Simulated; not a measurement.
C2H3F3Si: results and run times by method

C2H3F3Si (SMILES C=C[Si](F)(F)F) has 9 atoms, and is taken here as neutral and with spin multiplicity 3, which need not be its ground state. A run at the PBE0/def2-SVPD level (157 basis functions) took 6.3 s, on 2 threads of an Arm Neoverse V2.

Neighbour distances: Si–F 1.60 Å, Si–C 1.83 Å, C–C 1.34 Å, C–H 1.10 Å. Single point, run with an electronic-structure code. Settings: def2-SVPD (157 functions); unrestricted. PBE0 took 6.3 s on 2 threads of an Arm Neoverse V2. Result: energy −666.20386 hartree.

Another geometry was used too. Neighbour distances: Si–F 1.59 Å, Si–C 1.86 Å, C–C 1.33 Å, C–H 1.08 Å. Single point, run with an electronic-structure code. Settings: def2-SVP (103 functions); unrestricted; no search from other starts. r²SCAN-D4 took 3.6 s on 2 threads of an Arm Neoverse V2. Result: energy −666.47565 hartree.

The PBE0/def2-SVPD run was launched with:
    dft run input.yaml --threads 2 --pin off --max-ram 5220MiB --events-out events.jsonl --progress --plain --runs-dir runs

Each time is the wall time of a single run on a shared host, where other jobs can slow it. The program was a development build of December 2026, and later builds may differ in speed. Unless noted, its times include a search for a lower state from other starts. The results hold for the settings shown, and need not be converged.
